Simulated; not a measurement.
Timings for C127N: PBE, HSE06 and more

The system is a supercell of composition C127N with a charge of +1 per cell. A run at the HSE06 level (128 atoms, 1×1×1 shifted k mesh) finished in 15 s, on one NVIDIA GB200 GPU and 8 threads of an Arm Neoverse V2.

Cell: 128 atoms, edges of 10.052 Å, angles of 60°, 5.61 Å³ per atom. Single points with forces, populations and analysis of states, run with an electronic-structure code. Settings: a 1×1×1 shifted k mesh; no spin polarisation; symmetry off.

Method  Basis        Gap (eV)  Largest force (eV/Å)  Wall time  Hardware
LDA     PAW, 420 eV  3.98      0.038                 3.1 s      1 × NVIDIA H100 + 4 threads, AMD EPYC 7R13 (Zen 3)
PBE     PAW, 420 eV  4.02      0.094                 3.4 s      1 × NVIDIA H100 + 4 threads, AMD EPYC 7R13 (Zen 3)
r²SCAN  PAW, 500 eV  4.30      0.156                 5.4 s      1 × NVIDIA H100 + 4 threads, AMD EPYC 7R13 (Zen 3)
HSE06   PAW, 420 eV  5.33      0.071                 15 s       1 × NVIDIA GB200 + 8 threads, Arm Neoverse V2
PBE0    PAW, 420 eV  6.11      0.073                 25 s       1 × NVIDIA H100 + 4 threads, AMD EPYC 7R13 (Zen 3)

No ratio to PBE is drawn for r²SCAN, HSE06 or PBE0, because of different hardware or settings or a GPU on a shared host. From PBE to HSE06 the gap goes from 4.02 to 5.33 eV.

The HSE06 run was launched with:
    dft run in.yaml --threads 8 --pin off --max-ram 118750MiB --runs-dir r --events-out ev --progress --plain --backend cuda --devices 0, --max-vram 170GiB

Times are wall-clock times, each measured once on a host shared with other jobs, which makes it rough. Other jobs may have used the GPU too. The program was a development build of December 2026, and later builds may differ in speed. Gaps lie between the cell's highest filled and lowest empty level on the k mesh. The 1×1×1 mesh is coarse, and a denser one would cost more. The results hold for the settings shown, and need not be converged.
